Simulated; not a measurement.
# The cost of calculations on Sn2GeSe3

The system is a crystal of composition Sn2GeSe3. A run at the r²SCAN level (6 atoms, 8×8×8 k mesh) took 25 s, on 2 threads of an Arm Neoverse V2. Every run below took under a minute.

Cell: 6 atoms, space group I4/mmm, edges of 9.347 Å, angles of 154.2°, 154.2° and 36.8°, 25.73 Å³ per atom. Single points with forces and stress, computed with an electronic-structure code. Settings: an 8×8×8 k mesh; no spin polarisation. Hardware for each run: 2 threads of an Arm Neoverse V2.
- PBE (plane waves to 420 eV with PAW; also bands on a path): 15 s; no gap, pressure 1.1 GPa, largest force 0.065 eV/Å
- r²SCAN (plane waves to 500 eV with PAW): 25 s; gap 0.14 eV, pressure 0.0 GPa, largest force 0.000 eV/Å

No cost ratio is given, since the runs differ in settings.

The r²SCAN run was launched with `dft run input.yaml --threads 2 --pin off --max-ram 3686MiB --backend cpu --events-out ev --progress --plain --runs-dir out`.

Each time is the wall time of a single run on a shared host, where other jobs can slow it. The times of the program are those of a development build of December 2026. Gaps are read on the k mesh, which can miss the band edges. Results belong to these settings; their convergence is not shown here.
